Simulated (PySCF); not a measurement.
# C6H9NS at 2 levels of theory: results, times and hardware

C6H9NS (SMILES CN(C)c1cccs1) has 17 atoms, and is taken here as neutral and with spin multiplicity 1. An NMR calculation at the PBE0/pcSseg-1 level (188 basis functions) needed 71 s in PySCF, on 1 thread of an Intel Xeon at 2.5 GHz. Every run below took under five minutes.

Neighbour distances: C–S 1.72 to 1.75 Å, C–N 1.40 to 1.45 Å, C–C 1.36 to 1.41 Å, C–H 1.07 to 1.10 Å. NMR calculation, computed with PySCF 2.14.0 (with in-house routines). Settings: pcSseg-1 (188 functions); density fitting. PBE0 took 71 s on 1 thread of an Intel Xeon at 2.5 GHz. Result: mean C shielding 77.8 ppm, mean H shielding 27.57 ppm, HOMO–LUMO gap 6.16 eV.

Another geometry was used too. Neighbour distances: C–S 1.73 to 1.74 Å, C–N 1.37 to 1.44 Å, C–C 1.36 to 1.42 Å, C–H 1.09 to 1.11 Å. TDDFT calculation with polarisability, computed with PySCF 2.14.0 (with in-house routines). Settings: def2-SVPD (239 functions); density fitting; continuum solvent, chloroform. ωB97X-D (6 singlets) took 47 s on 1 thread of an Intel Xeon Platinum 8488C (Sapphire Rapids). Result: lowest singlet excitation 4.76 eV, HOMO–LUMO gap 8.85 eV.

Each time is the wall time of a single run on a host shared with other jobs, which makes it rough. The results hold for the settings shown, and need not be converged.
